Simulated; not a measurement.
# How long does CCSD(T) take for GeSi2NH7O?

GeSi2NH7O (SMILES [OH][Ge][N]([SiH3])[SiH3]) has 12 atoms, and is taken here as neutral and with spin multiplicity 1. A run at the CCSD(T)/def2-TZVPP level (292 basis functions) took 7.2 min, on 4 threads of an Arm Neoverse V2. Every run below took under ten minutes.

Neighbour distances include: Ge–O 1.78 Å, Ge–N 1.88 Å, Si–N 1.73 to 1.74 Å, Si–H 1.49 Å. Single points, computed with an electronic-structure code. Each run used 4 threads of an Arm Neoverse V2.

| Method | Basis | Energy (hartree) | Correlation energy (hartree) | HOMO–LUMO gap (eV) | Dipole (D) | Wall time | Notes |
| --- | --- | --- | --- | --- | --- | --- | --- |
| LDA | def2-TZVPP (292 functions) | −2783.82570 | – | 3.97 | – | 1.9 s |  |
| BLYP-D4 | def2-TZVPP (292 functions) | −2790.37732 | – | 4.01 | – | 3.2 s |  |
| B97M-V | def2-TZVPP (292 functions) | −2789.76047 | – | 4.39 | – | 14 s |  |
| r²SCAN-D4 | def2-TZVPP (292 functions) | −2790.20294 | – | 4.35 | 1.11 | 8.0 s | also forces |
| CAM-B3LYP-D4 | def2-TZVPP (292 functions) | −2790.42959 | – | 8.24 | – | 7.0 s |  |
| HSE06-D4 | def2-TZVPP (292 functions) | −2789.66410 | – | 5.12 | – | 6.0 s |  |
| PBE0-D4 | def2-TZVPP (292 functions) | −2789.68387 | – | 5.89 | – | 6.0 s |  |
| PBE-QIDH | def2-TZVPP (292 functions) | −2789.16030 | – | – | – | 11 s | 21 frozen orbitals |
| MP2 | def2-QZVPP (553 functions) | −2788.11153 | −1.25889 | – | – | 36 s | 21 frozen orbitals |
| RPA@PBE | def2-TZVPP (292 functions) | −2788.25682 | −1.56246 | – | – | 9.0 s | 21 frozen orbitals |
| CCSD(T) | def2-TZVPP (292 functions) | −2787.80707 | −1.02167 | – | – | 7.2 min | 21 frozen orbitals |

With matching settings and hardware, PBE-QIDH/def2-TZVPP took about 5.5 times as long as LDA/def2-TZVPP, RPA@PBE/def2-TZVPP about 4.7 times and CCSD(T)/def2-TZVPP about 230 times. No ratio to LDA/def2-TZVPP is drawn for r²SCAN-D4/def2-TZVPP or MP2/def2-QZVPP, since the runs differ in settings.

The CCSD(T)/def2-TZVPP run was launched with `dft run in.yaml --threads 4 --pin off --events-out ev --progress --plain --max-ram 11315MiB`.

Each time is the wall time of a single run on a host shared with other jobs, which makes it rough. The program was a development build of December 2026, and later builds may differ in speed. Unless noted, its times include a search for a lower state from other starts. The results hold for the settings shown, and need not be converged.
